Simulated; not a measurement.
# How long does CCSD(T) take for C5H6FNO?

C5H6FNO (SMILES CC1C=C(F)C(=O)N1) has 14 atoms, and is taken here as neutral and with spin multiplicity 1. A run at the CCSD(T)/def2-SVP level (142 basis functions) finished in 35 s, on 4 threads of an Arm Neoverse V1.

Neighbour distances include: C–F 1.33 Å, C–O 1.22 Å, C–N 1.38 to 1.45 Å, C–C 1.35 to 1.53 Å. Single points, run with an electronic-structure code. Hardware for each run: 4 threads of an Arm Neoverse V1.
- MP2 (def2-TZVPP, 332 functions; 8 frozen orbitals): 11 s; energy −423.22101 hartree, correlation energy −1.48019 hartree
- CCSD(T) (def2-SVP, 142 functions; 8 frozen orbitals): 35 s; energy −422.52500 hartree, correlation energy −1.27611 hartree

No ratio is drawn from the two times, since the runs differ in settings.

Another geometry was used too. Neighbour distances include: C–F 1.33 Å, C–O 1.21 Å, C–N 1.36 to 1.44 Å, C–C 1.33 to 1.53 Å. Single point, computed with an electronic-structure code. Settings: def2-SVP (142 functions); no search from other starts. r²SCAN-D4 took 1.6 s on 4 threads of an Arm Neoverse V1. Result: energy −423.41921 hartree.

The CCSD(T)/def2-SVP run was launched with `dft run input.yaml --threads 4 --pin off --max-ram 7830MiB --events-out events.jsonl --progress --plain --runs-dir runs`.

Each time is the wall time of a single run on a shared host, where other jobs can slow it. The program was a development build of December 2026, and later builds may differ in speed. Unless noted, its times include a search for a lower state from other starts. The results hold for the settings shown, and need not be converged.
